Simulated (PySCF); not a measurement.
# The cost of calculations on C5H8Br

C5H8Br has 14 atoms, and is taken here with a charge of +1 and with spin multiplicity 1. An NMR calculation at the PBE0/pcSseg-1 level (166 basis functions) took 37 s in PySCF, on 1 thread of an Arm Neoverse N1. Every run below took under five minutes.

Neighbour distances: C–Br 2.09 to 2.27 Å, C–C 1.37 to 1.58 Å, C–H 1.08 to 1.17 Å. No bond of normal length joins C5H5Br, H, H and H, which come within 1.45 Å. TDDFT calculation with polarisability, run with PySCF 2.14.0 (with in-house routines). Settings: def2-SVPD (205 functions); density fitting. CAM-B3LYP (5 singlets and 2 triplets) took 60 s on 1 thread of an Arm Neoverse N1. Result: lowest singlet excitation 3.56 eV, HOMO–LUMO gap 6.14 eV.

The geometry is the same as above. NMR calculation with field gradients, run with PySCF 2.14.0 (with in-house routines). Settings: pcSseg-1 (166 functions); density fitting. PBE0 took 37 s on 1 thread of an Arm Neoverse N1. Result: mean C shielding 48.6 ppm, mean H shielding 22.33 ppm, HOMO–LUMO gap 3.89 eV.

Times are wall-clock times, each measured once on a shared host, where other jobs can slow it. Results belong to these settings; their convergence is not shown here.
